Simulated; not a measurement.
# The cost of calculations on CH5BGe

CH5BGe has 8 atoms, and is taken here as neutral and with spin multiplicity 1. A run at the CCSD(T)/def2-TZVPP level (180 basis functions) needed 53 s, on 2 threads of an Arm Neoverse V2.

Neighbour distances include: Ge–C 1.79 Å, B–C 1.50 Å, Ge–H 1.53 to 1.54 Å, C–H 1.09 Å. Single points, run with an electronic-structure code. Settings: def2-TZVPP (180 functions). Each one ran with 2 threads of an Arm Neoverse V2.

| Method | Energy (hartree) | Correlation energy (hartree) | HOMO–LUMO gap (eV) | Wall time | Notes |
| --- | --- | --- | --- | --- | --- |
| PBE-D4 | −2142.50415 | – | – | 1.9 s |  |
| r²SCAN-D4 | −2142.86618 | – | – | 4.0 s |  |
| B3LYP-D4 | −2142.98849 | – | – | 3.0 s |  |
| PBE0-D4 | −2142.57097 | – | 4.90 | 2.8 s |  |
| ωB97M-V | −2142.75711 | – | – | 9.0 s |  |
| CCSD(T) | −2141.36155 | −0.57721 | – | 53 s | 11 frozen orbitals |

With matching settings and hardware, r²SCAN-D4 took about 2.0 times as long as PBE-D4, ωB97M-V about 4.6 times and CCSD(T) about 27 times.

The CCSD(T) run was launched with `dft run in.yaml --threads 2 --pin off --events-out ev --progress --plain --max-ram 4352MiB`.

Times are wall-clock times, each measured once on a shared host, where other jobs can slow it. The program was a development build of December 2026, and later builds may differ in speed. Unless noted, its times include a search for a lower state from other starts. Results belong to these settings; their convergence is not shown here.
